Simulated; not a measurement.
# The cost of calculations on Cu3H4

Cu3H4 has 7 atoms, and is taken here with a charge of −1 and with spin multiplicity 1. A run at the PBE0-D4/def2-TZVPD level (180 basis functions) took 4.3 s, on 4 threads of an Arm Neoverse V1, building on an earlier run.

Neighbour distances: Cu–Cu 2.30 to 2.47 Å, Cu–H 1.54 to 1.78 Å. Single points, run with an electronic-structure code. Settings: def2-TZVPD (180 functions); no search from other starts; started from an earlier run. Each run used 4 threads of an Arm Neoverse V1.

| Method | Energy (hartree) | HOMO–LUMO gap (eV) | Wall time |
| --- | --- | --- | --- |
| PBE-D4 | −4923.32090 | 1.46 | 2.5 s |
| r²SCAN-D4 | −4924.00966 | 1.71 | 5.5 s |
| PBE0-D4 | −4923.28961 | 2.92 | 4.3 s |

No ratio to PBE-D4 is drawn for r²SCAN-D4 or PBE0-D4, because of a start from an earlier run. The highest filled level lies above zero in at least one run, where the extra charge is then held only by the finite basis.

The PBE0-D4 run was launched with `dft run in.yaml --threads 4 --pin off --events-out ev --progress --plain --max-ram 3916MiB`.

Times are wall-clock times, each measured once on a host shared with other jobs, which makes it rough. The program was a development build of December 2026, and later builds may differ in speed. The results hold for the settings shown, and need not be converged.
